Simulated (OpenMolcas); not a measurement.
LiNH2 at 8 levels of theory: results, times and hardware

LiNH2 has 4 atoms, and is taken here with a charge of +1 and with spin multiplicity 2. A run at the CCSD(T)/STO-3G level (12 basis functions) needed 2.5 s in OpenMolcas, on 1 thread of an Arm Neoverse V1. Every run below took under ten seconds.

Neighbour distances: Li–N 1.69 Å, N–H 1.01 to 1.02 Å. Single points, computed with OpenMolcas 26.06. Settings: STO-3G (12 functions). Each run used 1 thread of an Arm Neoverse V1.

Method   Energy (hartree)  Wall time  Notes
PBE      −62.30060         5.1 s      unrestricted
SVWN5    −61.77589         4.2 s      unrestricted
r²SCAN   −62.37334         6.6 s      unrestricted
HF       −62.06873         1.8 s      unrestricted
B3LYP    −62.40456         5.7 s      unrestricted
M06-2X   −62.39505         6.6 s      unrestricted
PBE0     −62.32513         5.1 s      unrestricted
CCSD(T)  −62.12327         2.5 s      1 frozen orbital; restricted open-shell

On like hardware and at like settings, r²SCAN took about 1.3 times as long as PBE, and PBE0 about as long. No ratio to PBE is drawn for CCSD(T), since the runs differ in settings.

The CCSD(T) run was launched with:
    pymolcas job.inp > job.log

Times are wall-clock times, each measured once on a host shared with other jobs, which makes it rough. Results belong to these settings; their convergence is not shown here.
